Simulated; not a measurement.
# The cost of calculations on TlSi53

The system is a supercell of composition TlSi53 with a charge of −1 per cell. A run at the HSE06 level (54 atoms, 1×1×1 shifted k mesh) finished in 9.3 s, on one NVIDIA H100 GPU and 4 threads of an AMD EPYC 7R13 (Zen 3), building on an earlier run. Every run below took under ten seconds.

Cell: 54 atoms, edges of 11.603 Å, angles of 60°, 20.46 Å³ per atom. Single points with forces, computed with an electronic-structure code. Settings: no spin polarisation. Each one ran with one NVIDIA H100 GPU and 4 threads of an AMD EPYC 7R13 (Zen 3).

| Method | Basis | k mesh | Gap (eV) | Largest force (eV/Å) | Wall time | Notes |
| --- | --- | --- | --- | --- | --- | --- |
| PBE | PAW (an earlier set), 420 eV | 2×2×2 shifted | 0.58 | 0.005 | 4.7 s | started from an earlier run; also populations and analysis of states |
| r²SCAN | PAW (an earlier set), 500 eV | 2×2×2 shifted | 0.76 | 0.074 | 3.8 s |  |
| HSE06 | PAW (an earlier set), 420 eV | 1×1×1 shifted | – | 0.112 | 9.3 s | started from an earlier run; also populations and analysis of states |

No ratio to PBE is drawn for r²SCAN or HSE06, since the runs differ in settings. At one k point in this cell, the results of HSE06 may be off.

Each time is the wall time of a single run on a host shared with other jobs, which makes it rough. Other jobs may have used the GPU too. The program was a development build of December 2026, and later builds may differ in speed. Gaps lie between the cell's highest filled and lowest empty level on the k mesh. Results belong to these settings; their convergence is not shown here.
